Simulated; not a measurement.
# What PBE and HSE06 cost for In4Sb3N

The system is a crystal of composition In4Sb3N. A run at the HSE06 level (8 atoms, 4×4×4 k mesh) finished in 8.4 min, on 4 threads of an Arm Neoverse V1. Every run below took under ten minutes.

Cell: 8 atoms, space group R3m, edges of 14.700 Å, angles of 17.1°, 30.04 Å³ per atom. Single points with forces, stress and bands on a path, run with an electronic-structure code. Settings: no spin polarisation. Each run used 4 threads of an Arm Neoverse V1.
- PBE (plane waves to 420 eV with PAW; 8×8×8 mesh): 44 s; no gap, pressure 1.7 GPa, largest force 0.137 eV/Å
- r²SCAN (plane waves to 500 eV with PAW; 8×8×8 mesh): 62 s; no gap, pressure 0.0 GPa, largest force 0.044 eV/Å
- HSE06 (plane waves to 420 eV with PAW; 4×4×4 mesh): 8.4 min; no gap, pressure −0.2 GPa, largest force 0.203 eV/Å

No ratio to PBE is drawn for r²SCAN or HSE06, since the runs differ in settings.

Starting cell: 8 atoms, space group R3m, edges of 14.945 Å, angles of 17°, 31.13 Å³ per atom. Relaxation of cell and atoms, run with an electronic-structure code. Further output: fields on a grid. Settings: plane waves to 500 eV with PAW; a 6×6×6 k mesh; no spin polarisation. r²SCAN took 3.9 min on 4 threads of an Arm Neoverse V1. Result: relaxed volume 30.04 Å³/atom, no gap.

The HSE06 run was launched with `dft run input.yaml --threads 4 --pin off --max-ram 6451MiB --backend cpu --events-out ev --progress --plain --runs-dir out`.

Each time is the wall time of a single run on a shared host, where other jobs can slow it. The program was a development build of December 2026, and later builds may differ in speed. Results belong to these settings; their convergence is not shown here.
